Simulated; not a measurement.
# Timings for SiHIF: PBE, CCSD(T) and more

SiHIF (SMILES F[SiH+]I) has 4 atoms, and is taken here with a charge of +1 and with spin multiplicity 1. A run at the CCSD(T)/def2-TZVPP level (137 basis functions) needed 27 s, on 2 threads of an Arm Neoverse V1. Every run below took under a minute.

Neighbour distances: Si–I 2.29 Å, Si–F 1.55 Å, Si–H 1.47 Å. Single points, computed with an electronic-structure code. Settings: def2-TZVPP (137 functions); core potential. Each run used 2 threads of an Arm Neoverse V1.

| Method | Energy (hartree) | Correlation energy (hartree) | HOMO–LUMO gap (eV) | Wall time | Notes |
| --- | --- | --- | --- | --- | --- |
| PBE-D4 | −687.21636 | – | – | 1.4 s |  |
| r²SCAN-D4 | −687.51671 | – | – | 3.0 s |  |
| B3LYP-D4 | −687.58602 | – | – | 2.1 s |  |
| PBE0-D4 | −687.26434 | – | 5.61 | 2.0 s |  |
| ωB97M-V | −687.40627 | – | – | 7.0 s |  |
| CCSD(T) | −686.30319 | −0.84091 | – | 27 s | 10 frozen orbitals |

On like hardware and at like settings, r²SCAN-D4 took about 2.2 times as long as PBE-D4, ωB97M-V about 5.2 times and CCSD(T) about 20 times.

The CCSD(T) run was launched with `dft run in.yaml --threads 2 --pin off --events-out ev --progress --plain --max-ram 4352MiB`.

Times are wall-clock times, each measured once on a shared host, where other jobs can slow it. The times of the program are those of a development build of December 2026. Unless noted, its times include a search for a lower state from other starts. Results belong to these settings; their convergence is not shown here.
